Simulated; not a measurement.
# What r²SCAN and CCSD(T) cost for CH2B2ClF2

CH2B2ClF2 (SMILES FB[CH]B(F)Cl) has 8 atoms, and is taken here as neutral and with spin multiplicity 2. A run at the CCSD(T)/def2-SVP level (98 basis functions) needed 19 s, on 2 threads of an Intel Xeon Platinum 8488C (Sapphire Rapids).

Neighbour distances include: B–Cl 1.76 Å, B–F 1.32 to 1.33 Å, B–C 1.55 Å, C–H 1.10 Å. Single points, computed with an electronic-structure code. Settings: unrestricted. Each one ran with 2 threads of an Intel Xeon Platinum 8488C (Sapphire Rapids).

| Method | Basis | Energy (hartree) | Correlation energy (hartree) | Wall time | Notes |
| --- | --- | --- | --- | --- | --- |
| MP2 | def2-TZVPP (225 functions) | −748.05657 | −1.00001 | 5.7 s | 10 frozen orbitals |
| CCSD(T) | def2-SVP (98 functions) | −747.37409 | −0.82199 | 19 s | 10 frozen orbitals |

No ratio is drawn from the two times, since the runs differ in settings.

Another geometry was used too. Neighbour distances include: B–Cl 1.73 Å, B–F 1.32 to 1.33 Å, B–C 1.52 to 1.54 Å, C–H 1.08 Å. Single point, computed with an electronic-structure code. Settings: def2-SVP (98 functions); unrestricted; no search from other starts. r²SCAN-D4 took 2.0 s on 2 threads of an Intel Xeon Platinum 8488C (Sapphire Rapids). Result: energy −748.47619 hartree.

The CCSD(T)/def2-SVP run was launched with `dft run input.yaml --threads 2 --pin off --max-ram 4350MiB --events-out events.jsonl --progress --plain --runs-dir runs`.

Each time is the wall time of a single run on a shared host, where other jobs can slow it. The program was a development build of December 2026, and later builds may differ in speed. Unless noted, its times include a search for a lower state from other starts. The results hold for the settings shown, and need not be converged.
